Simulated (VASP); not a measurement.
Timings for Zn8Ga5Al11O32: PBEsol and HSE06

The system is a periodic cell of composition Zn8Ga5Al11O32. A run at the HSE06 level (56 atoms, 1×1×1 k mesh) finished in 12 min in VASP, with 4 MPI ranks on a virtual AMD Turin.

Cell: 56 atoms, space group Cm, edges of 8.170 Å, angles of 90°, 9.74 Å³ per atom. Single points with forces, stress and fields on a grid, computed with VASP 6.6.1. Settings: plane waves to 520 eV with PAW (Al, Ga_d, O, Zn); no spin polarisation.

Method  k mesh         Gap (eV)  Pressure (GPa)  Largest force (eV/Å)  Wall time  Hardware                                         Notes
PBEsol  1×1×1 shifted  4.49      0.6             0.077                 15 min     1 MPI rank, Intel Xeon 6975P-C (Granite Rapids)  symmetry off
HSE06   1×1×1          5.44      −0.5            0.331                 12 min     4 MPI ranks, virtual AMD Turin                   PRECFOCK = Fast

No ratio is drawn from the two times, since the runs differ in hardware and settings. The time of HSE06 includes a first step with PBE, which took 1.8 min. A busy host probably lengthened the runs of PBEsol and HSE06.

Each step of the HSE06 run was launched with:
    mpirun -np 4 vasp_gam > vasp.out

Times are wall-clock times, each measured once on a shared host, where other jobs can slow it. Gaps are read on the k mesh, which can miss the band edges. The 1×1×1 mesh is coarse, and a denser one would cost more. The results hold for the settings shown, and need not be converged.
